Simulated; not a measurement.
How long does CCSD(T) take for Al2SnAsH2?

Al2SnAsH2 has 6 atoms, and is taken here as neutral and with spin multiplicity 2. A run at the CCSD(T)/def2-SVP level (104 basis functions) needed 49 s, on 2 threads of an Intel Xeon Platinum 8259CL (Cascade Lake).

Neighbour distances: Al–Sn 2.69 Å, Al–As 2.40 Å, Al–H 1.59 Å. Single points, computed with an electronic-structure code. Settings: unrestricted; core potential. Each one ran with 2 threads of an Intel Xeon Platinum 8259CL (Cascade Lake).

Method   Basis                       Energy (hartree)  Correlation energy (hartree)  Dipole (D)  Wall time  Notes
PBE0     def2-TZVPD (214 functions)  −2935.80344       –                             1.70        37 s       also forces
MP2      def2-TZVPP (210 functions)  −2933.30205       −0.70074                      –           63 s       23 frozen orbitals
CCSD(T)  def2-SVP (104 functions)    −2932.63450       −0.48825                      –           49 s       23 frozen orbitals

No ratio to PBE0/def2-TZVPD is drawn for MP2/def2-TZVPP or CCSD(T)/def2-SVP, since the runs differ in settings. ⟨S²⟩ of the unrestricted determinant reaches 1.07, against 0.75 for a pure spin state.

Another geometry was used too. Neighbour distances: Al–Sn 2.60 Å, Al–As 2.38 to 2.39 Å, Al–H 1.58 Å. Single point, run with an electronic-structure code. Settings: def2-SVP (104 functions); unrestricted; no search from other starts; core potential. r²SCAN-D4 took 5.1 s on 2 threads of an Intel Xeon Platinum 8259CL (Cascade Lake). Result: energy −2935.86869 hartree.

The CCSD(T)/def2-SVP run was launched with:
    dft run input.yaml --threads 2 --pin off --max-ram 4350MiB --events-out events.jsonl --progress --plain --runs-dir runs

Times are wall-clock times, each measured once on a shared host, where other jobs can slow it. The program was a development build of December 2026, and later builds may differ in speed. Unless noted, its times include a search for a lower state from other starts. The results hold for the settings shown, and need not be converged.
